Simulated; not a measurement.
# BHS2 at 6 levels of theory: results, times and hardware

BHS2 has 4 atoms, and is taken here as neutral and with spin multiplicity 1. A run at the CCSD(T)/def2-TZVPP level (129 basis functions) finished in 6.0 s, on 2 threads of an Arm Neoverse V2. Every run below took under ten seconds.

Neighbour distances: S–S 2.06 Å, B–S 1.84 to 2.24 Å, S–H 1.35 Å. Single points, computed with an electronic-structure code. Settings: def2-TZVPP (129 functions). Each one ran with 2 threads of an Arm Neoverse V2.

| Method | Energy (hartree) | Correlation energy (hartree) | HOMO–LUMO gap (eV) | Wall time | Notes |
| --- | --- | --- | --- | --- | --- |
| PBE-D4 | −821.40739 | – | – | 0.95 s |  |
| r²SCAN-D4 | −821.70825 | – | – | 2.1 s |  |
| B3LYP-D4 | −821.82147 | – | – | 1.1 s |  |
| PBE0-D4 | −821.46945 | – | 4.46 | 1.1 s |  |
| ωB97M-V | −821.72907 | – | – | 4.1 s |  |
| CCSD(T) | −820.76711 | −0.49932 | – | 6.0 s | 11 frozen orbitals |

At the same numerical settings on the same kind of machine, ωB97M-V took about 2.0 times as long as r²SCAN-D4, and CCSD(T) about 2.9 times.

The CCSD(T) run was launched with `dft run in.yaml --threads 2 --pin off --events-out ev --progress --plain --max-ram 4352MiB`.

Times are wall-clock times, each measured once on a shared host, where other jobs can slow it. The program was a development build of December 2026, and later builds may differ in speed. Unless noted, its times include a search for a lower state from other starts. Results belong to these settings; their convergence is not shown here.
